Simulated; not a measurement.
# Timings for SrCl2: PBE and r²SCAN

The system is a periodic cell of composition SrCl2. A run at the r²SCAN level (6 atoms, 4×4×6 k mesh) took 33 s, on 1 thread of an Arm Neoverse V1.

Cell: 6 atoms, edges of 6.760, 6.765 and 4.499 Å, angles of 90°, 34.29 Å³ per atom. Single points with forces and stress, computed with an electronic-structure code. Settings: a 4×4×6 k mesh; no spin polarisation. Each run used 1 thread of an Arm Neoverse V1.

| Method | Basis | Gap (eV) | Pressure (GPa) | Wall time | Notes |
| --- | --- | --- | --- | --- | --- |
| PBE | PAW, 420 eV | 5.26 | 0.0 | 2.0 min | also bands on a path, DOS, Bader charges, populations and fields on a grid |
| r²SCAN | PAW, 500 eV | 5.90 | −0.6 | 33 s |  |

No ratio is drawn from the two times, since the runs differ in settings.

The r²SCAN run was launched with `dft run input.yaml --threads 1 --pin off --max-ram 2560MiB --backend cpu --events-out ev --progress --plain --runs-dir out`.

Each time is the wall time of a single run on a shared host, where other jobs can slow it. The program was a development build of December 2026, and later builds may differ in speed. Gaps are read on the k mesh, which can miss the band edges. Results belong to these settings; their convergence is not shown here.
